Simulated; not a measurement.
The cost of calculations on C2H8CaSi

C2H8CaSi has 12 atoms, and is taken here as neutral and with spin multiplicity 1. A run at the r²SCAN-D4/def2-SVP level (110 basis functions) needed 2.7 s, on 2 threads of an Arm Neoverse V2. Every run below took under ten seconds.

Neighbour distances include: Ca–Si 2.73 Å, Ca–C 2.34 to 2.96 Å, C–C 1.53 Å, Si–H 1.48 to 1.50 Å. Single points, run with an electronic-structure code. Each run used 2 threads of an Arm Neoverse V2.

Method     Basis                     Energy (hartree)  Wall time  Notes
r²SCAN-D4  def2-SVP (110 functions)  −1047.69895       2.7 s      no search from other starts
HF         STO-3G (40 functions)     −1034.96268       0.16 s

No ratio is drawn from the two times, since the runs differ in settings.

The r²SCAN-D4/def2-SVP run was launched with:
    dft run input.yaml --threads 2 --pin off --max-ram 4350MiB --events-out events.jsonl --progress --plain --runs-dir runs

Each time is the wall time of a single run on a host shared with other jobs, which makes it rough. The program was a development build of December 2026, and later builds may differ in speed. Unless noted, its times include a search for a lower state from other starts. The results hold for the settings shown, and need not be converged.
